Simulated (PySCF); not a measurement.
# What LC-ωPBE and B3LYP cost for C2H11B5

C2H11B5 has 18 atoms, and is taken here as neutral and with spin multiplicity 1. An NMR calculation at the B3LYP/pcSseg-1 level (174 basis functions) took 17 s in PySCF, on 1 thread of an Arm Neoverse V2.

Neighbour distances: B–C 1.51 to 1.78 Å, B–B 1.75 to 1.87 Å, C–H 1.08 to 1.09 Å, B–H 1.17 to 1.38 Å. NMR calculations, computed with PySCF 2.14.0 (with in-house routines). Settings: pcSseg-1 (174 functions); density fitting. Hardware for each run: 1 thread of an Arm Neoverse V2.

| Method | Mean C shielding (ppm) | Mean H shielding (ppm) | HOMO–LUMO gap (eV) | Wall time |
| --- | --- | --- | --- | --- |
| B3LYP | 122.5 | 30.62 | 7.11 | 17 s |
| LC-ωPBE | 132.0 | 30.56 | 12.23 | 31 s |

Times are wall-clock times, each measured once on a host shared with other jobs, which makes it rough. Results belong to these settings; their convergence is not shown here.
